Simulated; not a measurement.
# How long does HSE06 take for TlGeF3?

The system is a crystal of composition TlGeF3. A run at the HSE06 level (5 atoms, 4×4×4 k mesh) finished in 36 s, on 4 threads of an Arm Neoverse V1. Every run below took under a minute.

Cell: 5 atoms, space group Pm-3m, edges of 4.417 Å, angles of 90°, 17.23 Å³ per atom. Single points with forces and stress, run with an electronic-structure code. Settings: no spin polarisation.

| Method | Basis | k mesh | Gap (eV) | Pressure (GPa) | Wall time | Hardware | Notes |
| --- | --- | --- | --- | --- | --- | --- | --- |
| PBE | PAW, 420 eV | 4×4×4 | 1.31 | 2.9 | 0.71 s | 4 threads, Arm Neoverse V2 | also fields on a grid |
| r²SCAN | PAW, 500 eV | 6×6×6 | 1.48 | 0.0 | 4.3 s | 4 threads, Arm Neoverse V1 | also bands on a path |
| HSE06 | PAW, 420 eV | 4×4×4 | 2.07 | 1.8 | 36 s | 4 threads, Arm Neoverse V1 | also bands on a path |

No ratio to PBE is drawn for r²SCAN or HSE06, since the runs differ in hardware and settings. From PBE to HSE06 the gap goes from 1.31 to 2.07 eV.

Starting cell: 5 atoms, space group Pm-3m, edges of 4.399 Å, angles of 90°, 17.02 Å³ per atom. Relaxation of cell and atoms, computed with an electronic-structure code. Settings: plane waves to 500 eV with PAW; a 6×6×6 k mesh; no spin polarisation. r²SCAN+rVV10 took 13 s on 2 threads of an AMD EPYC 7R13 (Zen 3). Result: relaxed volume 16.92 Å³/atom, gap 1.32 eV.

The HSE06 run was launched with `dft run input.yaml --threads 4 --pin off --max-ram 4608MiB --backend cpu --events-out ev --progress --plain --runs-dir out`.

Each time is the wall time of a single run on a shared host, where other jobs can slow it. The times of the program are those of a development build of December 2026. Gaps are read on the k mesh, which can miss the band edges. Results belong to these settings; their convergence is not shown here.
